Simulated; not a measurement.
# The cost of calculations on In30SiO48

The system is a supercell of composition In30SiO48. A run at the r²SCAN level (79 atoms, 1×1×1 k mesh) took 58 s, on 8 threads of an Arm Neoverse V1.

Cell: 79 atoms, edges of 10.289 Å, angles of 90°, 13.79 Å³ per atom. Single points with forces, computed with an electronic-structure code. Settings: a 1×1×1 k mesh; spin-polarised; total moment held.
- PBE (plane waves to 420 eV with PAW (an earlier set); started from an earlier run): 13 s on 8 threads of an Arm Neoverse V1; gap 0.14 eV, largest force 0.019 eV/Å, net moment 2.00 μB
- r²SCAN (plane waves to 500 eV with PAW (an earlier set)): 58 s on 8 threads of an Arm Neoverse V1; gap 0.20 eV, largest force 0.288 eV/Å, net moment 2.00 μB
- r²SCAN (plane waves to 500 eV with PAW (an earlier set)): 4.6 s on one NVIDIA H100 GPU and 4 threads of an AMD EPYC 7R13 (Zen 3); gap 0.20 eV, largest force 0.289 eV/Å, net moment 2.00 μB

No ratio to PBE is drawn for r²SCAN (CPU) or r²SCAN (GPU), since the runs differ in hardware or settings.

The r²SCAN (CPU) run was launched with `dft run input.yaml --threads 8 --pin off --max-ram 19783MiB --backend cpu --events-out ev --progress --plain --runs-dir out`.

Each time is the wall time of a single run on a host shared with other jobs, which makes it rough. Other jobs may have used the GPU too. The program was a development build of December 2026, and later builds may differ in speed. With spin, its times can include a search for a lower state. Gaps lie between the cell's highest filled and lowest empty level on the k mesh. Results belong to these settings; their convergence is not shown here.
